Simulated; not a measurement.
# Timings for CsO4Cl: PBE and r²SCAN

The system is a crystal of composition CsO4Cl. A run at the r²SCAN level (6 atoms, 10×10×10 k mesh) finished in 4.7 min, on 1 thread of an Arm Neoverse V2. Every run below took under five minutes.

Starting cell: 6 atoms, space group I-4m2, edges of 5.960 Å, angles of 128.4°, 128.4° and 75.9°, 21.05 Å³ per atom. Relaxation of cell and atoms, computed with an electronic-structure code. Further output: populations. Settings: plane waves to 420 eV with PAW; a 6×6×6 k mesh; spin-polarised. PBE took 3.2 min on 1 thread of an Arm Neoverse V2. Result: relaxed volume 25.06 Å³/atom, gap 0.47 eV, net moment 4.00 μB.

Another cell: 6 atoms, space group I-4m2, edges of 6.007 Å, angles of 120°, 120° and 90°, 25.54 Å³ per atom. Single point with forces, stress and populations, computed with an electronic-structure code. Settings: plane waves to 500 eV with PAW; a 10×10×10 k mesh; spin-polarised. r²SCAN took 4.7 min on 1 thread of an Arm Neoverse V2. Result: gap 1.22 eV, pressure −1.5 GPa, largest force 0.974 eV/Å, net moment 4.00 μB.

The forces show that the atoms are well away from equilibrium.

The r²SCAN run was launched with `dft run input.yaml --threads 1 --pin off --max-ram 2560MiB --backend cpu --events-out ev --progress --plain --runs-dir out`.

Each time is the wall time of a single run on a host shared with other jobs, which makes it rough. The times of the program are those of a development build of December 2026. With spin, its times can include a search for a lower state. Gaps are read on the k mesh, which can miss the band edges. Some runs may not have reached the lowest state. Results belong to these settings; their convergence is not shown here.
